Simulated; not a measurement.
# The cost of calculations on C3HCaF

C3HCaF (SMILES F[C]1[C][CH]1.[Ca]) has 6 atoms, and is taken here as neutral and with spin multiplicity 3, which need not be its ground state. A run at the r²SCAN-D4/def2-SVP level (85 basis functions) took 4.5 s, on 1 thread of an Intel Xeon 6975P-C (Granite Rapids). Every run below took under ten seconds.

Neighbour distances: C–F 1.38 Å, C–C 1.33 to 1.49 Å, C–H 1.06 Å. No bond of normal length joins C3HF and Ca, which come within 400.54 Å. Single points, run with an electronic-structure code. Settings: unrestricted. Each one ran with 1 thread of an Intel Xeon 6975P-C (Granite Rapids).
- r²SCAN-D4 (def2-SVP, 85 functions; no search from other starts): 4.5 s; energy −891.66853 hartree
- HF (STO-3G, 34 functions): 0.76 s; energy −880.56941 hartree

No cost ratio is given, since the runs differ in settings. ⟨S²⟩ of the unrestricted determinant reaches 2.29, against 2.00 for a pure spin state.

The r²SCAN-D4/def2-SVP run was launched with `dft run input.yaml --threads 1 --pin off --max-ram 2610MiB --events-out events.jsonl --progress --plain --runs-dir runs`.

Each time is the wall time of a single run on a host shared with other jobs, which makes it rough. The program was a development build of December 2026, and later builds may differ in speed. Unless noted, its times include a search for a lower state from other starts. The results hold for the settings shown, and need not be converged.
